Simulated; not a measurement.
# Timings for BeSi11O24: r²SCAN and HSE06

The system is a supercell of composition BeSi11O24. A run at the HSE06 level (36 atoms, 1×1×1 shifted k mesh) took 19 s, on one NVIDIA H100 GPU and 4 threads of an AMD EPYC 7R13 (Zen 3).

Cell: 36 atoms, edges of 9.902, 9.902 and 5.443 Å, angles of 90°, 90° and 120°, 12.84 Å³ per atom. Single points with forces, populations and analysis of states, computed with an electronic-structure code. Settings: a 1×1×1 shifted k mesh; spin-polarised; symmetry off.
- r²SCAN (plane waves to 500 eV with PAW): 40 s on 4 threads of an AMD EPYC 7R13 (Zen 3); gap 0.38 eV, largest force 0.892 eV/Å, net moment 2.00 μB
- HSE06 (plane waves to 420 eV with PAW): 19 s on one NVIDIA H100 GPU and 4 threads of an AMD EPYC 7R13 (Zen 3); gap 1.49 eV, largest force 1.294 eV/Å, net moment 2.00 μB

No ratio is drawn from the two times, since the runs differ in hardware and settings. At one k point in this cell, the results of HSE06 may be off. The forces show that the atoms are well away from equilibrium.

The HSE06 run was launched with `dft run in.yaml --threads 4 --pin off --max-ram 42750MiB --runs-dir r --events-out ev --progress --plain --backend cuda --devices 0, --max-vram 37GiB`.

Times are wall-clock times, each measured once on a host shared with other jobs, which makes it rough. Other jobs may have used the GPU too. The times of the program are those of a development build of December 2026. With spin, its times can include a search for a lower state. Gaps lie between the cell's highest filled and lowest empty level on the k mesh. The 1×1×1 mesh is coarse, and a denser one would cost more. The results hold for the settings shown, and need not be converged.
